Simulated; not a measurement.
# Timings for MoN2H4O2: PBE, PBE0 and more

MoN2H4O2 has 9 atoms, and is taken here with a charge of −1 and with spin multiplicity 2. A run at the PBE0-D4/def2-TZVPD level (230 basis functions) took 18 s, on 4 threads of an Arm Neoverse V1, building on an earlier run.

Neighbour distances: Mo–O 1.90 Å, Mo–N 1.73 Å, O–H 0.97 Å, N–H 1.02 Å. Single points, computed with an electronic-structure code. Settings: def2-TZVPD (230 functions); unrestricted; no search from other starts; core potential; started from an earlier run. Hardware for each run: 4 threads of an Arm Neoverse V1.

| Method | Energy (hartree) | Wall time |
| --- | --- | --- |
| PBE-D4 | −330.56222 | 7.5 s |
| r²SCAN-D4 | −330.70055 | 27 s |
| PBE0-D4 | −330.48282 | 18 s |

No ratio to PBE-D4 is drawn for r²SCAN-D4 or PBE0-D4, because of a start from an earlier run. The highest filled level lies above zero in at least one run, where the extra charge is then held only by the finite basis.

The PBE0-D4 run was launched with `dft run in.yaml --threads 4 --pin off --events-out ev --progress --plain --max-ram 3916MiB`.

Times are wall-clock times, each measured once on a shared host, where other jobs can slow it. The times of the program are those of a development build of December 2026. Results belong to these settings; their convergence is not shown here.
